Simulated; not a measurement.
# BeGa36N36 at 3 levels of theory: results, times and hardware

The system is a supercell of composition BeGa36N36 with a charge of +2 per cell. A run at the HSE06 level (73 atoms, 1×1×1 shifted k mesh) finished in 23 s, on one NVIDIA H100 GPU and 4 threads of an AMD EPYC 7R13 (Zen 3), building on an earlier run.

Cell: 73 atoms, edges of 9.656, 9.656 and 10.487 Å, angles of 90°, 90° and 120°, 11.60 Å³ per atom. Single points with forces, run with an electronic-structure code. Settings: no spin polarisation. Each one ran with one NVIDIA H100 GPU and 4 threads of an AMD EPYC 7R13 (Zen 3).
- PBE (plane waves to 420 eV with PAW (an earlier set); 2×2×2 shifted mesh; started from an earlier run; also populations and analysis of states): 11 s; gap 2.59 eV, largest force 0.129 eV/Å
- r²SCAN (plane waves to 500 eV with PAW (an earlier set); 2×2×2 shifted mesh): 6.8 s; gap 2.99 eV, largest force 0.189 eV/Å
- HSE06 (plane waves to 420 eV with PAW (an earlier set); 1×1×1 shifted mesh; started from an earlier run; also populations and analysis of states): 23 s; gap 4.64 eV, largest force 0.183 eV/Å

No ratio to PBE is drawn for r²SCAN or HSE06, since the runs differ in settings.

Times are wall-clock times, each measured once on a shared host, where other jobs can slow it. Other jobs may have used the GPU too. The times of the program are those of a development build of December 2026. Gaps lie between the cell's highest filled and lowest empty level on the k mesh. The 1×1×1 mesh is coarse, and a denser one would cost more. The results hold for the settings shown, and need not be converged.
